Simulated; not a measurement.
C25H8N16OOs at 6 levels of theory: results, times and hardware

C25H8N16OOs has 51 atoms, and is taken here with a charge of +1 and with spin multiplicity 2. A run at the PBE-QIDH/def2-SVP level (660 basis functions) needed 25 s, on one NVIDIA H100 GPU and 2 threads of an AMD EPYC 7R13 (Zen 3), building on an earlier run. Every run below took under a minute.

Neighbour distances include: Os–N 2.03 Å, Os–C 1.81 Å, C–O 1.16 Å, C–N 1.32 to 1.38 Å. Single points, computed with an electronic-structure code. Settings: def2-SVP (660 functions); unrestricted; no search from other starts; density fitting; core potential. Each run used one NVIDIA H100 GPU and 2 threads of an AMD EPYC 7R13 (Zen 3).

Method     Energy (hartree)  Wall time  Notes
LDA        −1981.88281       10 s       started from an earlier run
PBE-D4     −1995.95960       11 s       started from an earlier run
r²SCAN-D4  −1996.98715       14 s       started from an earlier run
B3LYP-D4   −1998.06336       12 s       started from an earlier run
PBE0-D4    −1995.86391       8.5 s
PBE-QIDH   −1994.75850       25 s       42 frozen orbitals; started from an earlier run

No ratio to PBE-D4 is drawn for the higher levels, because of different settings or a start from an earlier run. ⟨S²⟩ of the unrestricted determinant reaches 1.11, against 0.75 for a pure spin state.

The PBE-QIDH run was launched with:
    dft run in.yaml --threads 2 --pin off --events-out ev --progress --plain --max-ram 20480MiB --backend cuda --devices 0, --max-vram 18GiB

Each time is the wall time of a single run on a host shared with other jobs, which makes it rough. Other jobs may have used the GPU too. The program was a development build of December 2026, and later builds may differ in speed. Results belong to these settings; their convergence is not shown here.
